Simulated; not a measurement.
# Timings for BeSb2Se4: PBE and r²SCAN

The system is a crystal of composition BeSb2Se4. A run at the r²SCAN level (14 atoms, 6×6×6 k mesh) took 69 s, on 1 thread of an Arm Neoverse V2. Every run below took under five minutes.

Cell: 14 atoms, space group Fd-3m, edges of 7.964 Å, angles of 60°, 25.51 Å³ per atom. Single points with forces and stress, run with an electronic-structure code. Settings: no spin polarisation. Each one ran with 1 thread of an Arm Neoverse V2.
- PBE (plane waves to 420 eV with PAW; 4×4×4 mesh): 18 s; no gap, pressure 0.0 GPa, largest force 0.001 eV/Å
- r²SCAN (plane waves to 500 eV with PAW; 6×6×6 mesh): 69 s; no gap, pressure −1.1 GPa, largest force 0.119 eV/Å

No cost ratio is given, since the runs differ in settings.

The r²SCAN run was launched with `dft run input.yaml --threads 1 --pin off --max-ram 2560MiB --backend cpu --events-out ev --progress --plain --runs-dir out`.

Times are wall-clock times, each measured once on a host shared with other jobs, which makes it rough. The times of the program are those of a development build of December 2026. Results belong to these settings; their convergence is not shown here.
